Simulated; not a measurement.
# SrBeBr4: results and run times by method

The system is a crystal of composition SrBeBr4. A relaxation of cell and atoms at the r²SCAN+rVV10 level (6 atoms, 6×6×4 k mesh) needed 58 s, on 2 threads of an Arm Neoverse V2. Every run below took under five minutes.

Starting cell: 6 atoms, space group P4/mmm, edges of 4.798, 4.798 and 7.056 Å, angles of 90°, 27.07 Å³ per atom. Relaxation of cell and atoms, run with an electronic-structure code. Further output: fields on a grid. Settings: plane waves to 500 eV with PAW; a 6×6×4 k mesh; no spin polarisation. r²SCAN+rVV10 took 58 s on 2 threads of an Arm Neoverse V2. Result: relaxed volume 27.75 Å³/atom, gap 0.95 eV.

Starting cell: 6 atoms, space group P1, edges of 4.767, 4.822 and 7.193 Å, angles of 90.3°, 89.4° and 89.6°, 27.56 Å³ per atom. Relaxation of cell and atoms, run with an electronic-structure code. Settings: plane waves to 420 eV with PAW; a 4×4×4 k mesh; no spin polarisation. PBEsol took 2.6 min on 2 threads of an Arm Neoverse V2. Result: relaxed volume 35.02 Å³/atom, gap 4.11 eV.

The r²SCAN+rVV10 run was launched with `dft run input.yaml --threads 2 --pin off --max-ram 2211MiB --backend cpu --events-out ev --progress --plain --runs-dir out`.

Each time is the wall time of a single run on a shared host, where other jobs can slow it. The times of the program are those of a development build of December 2026. Gaps are read on the k mesh, which can miss the band edges. Results belong to these settings; their convergence is not shown here.
